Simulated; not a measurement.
# Timings for InGa7P8: PBEsol and HSE06

The system is a periodic cell of composition InGa7P8. A run at the HSE06+SOC level (128 atoms, 1×1×1 k mesh) needed 23 min, on one NVIDIA GB200 GPU and 8 threads of an Arm Neoverse V2.

Cell: 128 atoms, space group P1, edges of 15.537 Å, angles of 60°, 20.72 Å³ per atom. Single point with forces, populations and analysis of states, computed with an electronic-structure code. Settings: plane waves to 420 eV with PAW; a 1×1×1 k mesh; noncollinear spin. HSE06+SOC took 23 min on one NVIDIA GB200 GPU and 8 threads of an Arm Neoverse V2. Result: gap 2.22 eV, largest force 0.115 eV/Å.

Starting cell: 128 atoms, space group P1, edges of 15.532 Å, angles of 60°, 20.70 Å³ per atom. Relaxation of the atoms and part of the cell, run with an electronic-structure code. Further output: populations. Settings: plane waves to 420 eV with PAW; a 1×1×1 shifted k mesh; no spin polarisation. PBEsol took 8.5 s on one NVIDIA GB200 GPU and 8 threads of an Arm Neoverse V2. Result: relaxed volume 20.72 Å³/atom, gap 1.70 eV.

The HSE06+SOC run was launched with `dft run in.yaml --threads 8 --pin off --max-ram 118750MiB --runs-dir r --events-out ev --progress --plain --backend cuda --devices 0, --max-vram 170GiB`.

Each time is the wall time of a single run on a host shared with other jobs, which makes it rough. Other jobs may have used the GPU too. The times of the program are those of a development build of December 2026. With spin, its times can include a search for a lower state. Gaps are read on the k mesh, which can miss the band edges. The results hold for the settings shown, and need not be converged.
